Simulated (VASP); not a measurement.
The cost of calculations on K2HfF6

The system is a crystal of composition K2HfF6. A run at the r²SCAN level (18 atoms, 4×4×3 k mesh) finished in 31 min in VASP, with 1 MPI rank on an Intel Xeon Platinum 8375C (Ice Lake).

Cell: 18 atoms, space group P4/mnc, edges of 6.061, 6.061 and 8.871 Å, angles of 90°, 18.11 Å³ per atom. Single point with forces, stress and field gradients, computed with VASP 6.6.1. Settings: plane waves to 520 eV with PAW (F, Hf_pv, K_sv); a 4×4×3 k mesh; no spin polarisation. PBE took 5.9 min with 1 MPI rank on an Intel Xeon Platinum 8559C (Emerald Rapids). Result: gap 7.11 eV, pressure 2.8 GPa, largest force 0.348 eV/Å.

Cell: 18 atoms, space group P4/mnc, edges of 6.061, 6.061 and 8.871 Å, angles of 90°, 18.11 Å³ per atom. Single point with forces, stress and field gradients, run with VASP 6.6.1. Settings: plane waves to 580 eV with PAW (F, Hf_pv, K_sv); a 4×4×3 k mesh; no spin polarisation. r²SCAN took 31 min with 1 MPI rank on an Intel Xeon Platinum 8375C (Ice Lake). Result: gap 7.93 eV, pressure −2.1 GPa, largest force 0.544 eV/Å.

The forces show that the atoms are well away from equilibrium. The time of r²SCAN includes a first step with PBE, which took 7.3 min. A busy host probably lengthened the run of r²SCAN.

Each step of the r²SCAN run was launched with:
    mpirun -np 1 vasp_std > vasp.out

Times are wall-clock times, each measured once on a host shared with other jobs, which makes it rough. Gaps are read on the k mesh, which can miss the band edges. The results hold for the settings shown, and need not be converged.
